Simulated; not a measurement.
# SnBr3F at 2 levels of theory: results, times and hardware

SnBr3F (SMILES [F][Sn]([Br])([Br])[Br]) has 5 atoms, and is taken here as neutral and with spin multiplicity 3, which need not be its ground state. A run at the PBE0/def2-SVPD level (178 basis functions) took 2.7 min, on 2 threads of an Arm Neoverse V2.

Neighbour distances: Sn–Br 2.45 Å, Sn–F 1.92 Å. Single point, computed with an electronic-structure code. Settings: def2-SVPD (178 functions); unrestricted; core potential. PBE0 took 2.7 min on 2 threads of an Arm Neoverse V2. Result: energy −8034.65223 hartree.

Another geometry was used too. Neighbour distances: Sn–Br 2.53 Å, Sn–F 2.01 Å. Single point, computed with an electronic-structure code. Settings: def2-SVP (136 functions); unrestricted; no search from other starts; core potential. r²SCAN-D4 took 9.9 s on 2 threads of an Arm Neoverse V2. Result: energy −8035.66258 hartree.

The PBE0/def2-SVPD run was launched with `dft run input.yaml --threads 2 --pin off --max-ram 6090MiB --events-out events.jsonl --progress --plain --runs-dir runs`.

Each time is the wall time of a single run on a shared host, where other jobs can slow it. The program was a development build of December 2026, and later builds may differ in speed. Unless noted, its times include a search for a lower state from other starts. The results hold for the settings shown, and need not be converged.
